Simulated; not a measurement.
# What RPBE and MP2 cost for LiBSiH5Br

LiBSiH5Br (SMILES B[SiH3].[Li][Br]) has 9 atoms, and is taken here as neutral and with spin multiplicity 1. A run at the MP2/aug-pcseg-1 level (144 basis functions) needed 8.4 s, on 1 thread of an Intel Xeon at 2.7 GHz. Every run below took under ten seconds.

Neighbour distances: Li–Br 2.17 Å, B–Si 2.01 Å, Si–H 1.49 Å, B–H 1.19 to 1.20 Å. No bond of normal length joins BSiH5 and LiBr, which come within 2.62 Å. Single points, computed with an electronic-structure code. Settings: aug-pcseg-1 (144 functions). Each run used 1 thread of an Intel Xeon at 2.7 GHz.

| Method | Energy (hartree) | Correlation energy (hartree) | Wall time | Notes |
| --- | --- | --- | --- | --- |
| RPBE-D4 | −2898.58121 | – | 6.0 s |  |
| B3LYP | −2898.81001 | – | 7.8 s |  |
| revPBE0-D4 | −2898.50288 | – | 7.5 s |  |
| MP2 | −2896.39836 | −0.32476 | 8.4 s | 15 frozen orbitals |

At the same numerical settings on the same kind of machine, B3LYP took about 1.3 times as long as RPBE-D4, and MP2 about 1.4 times.

The MP2 run was launched with `dft run input.yaml --threads 1 --pin off --max-ram 2610MiB --events-out events.jsonl --progress --plain --runs-dir runs`.

Times are wall-clock times, each measured once on a shared host, where other jobs can slow it. The program was a development build of December 2026, and later builds may differ in speed. Unless noted, its times include a search for a lower state from other starts. Results belong to these settings; their convergence is not shown here.
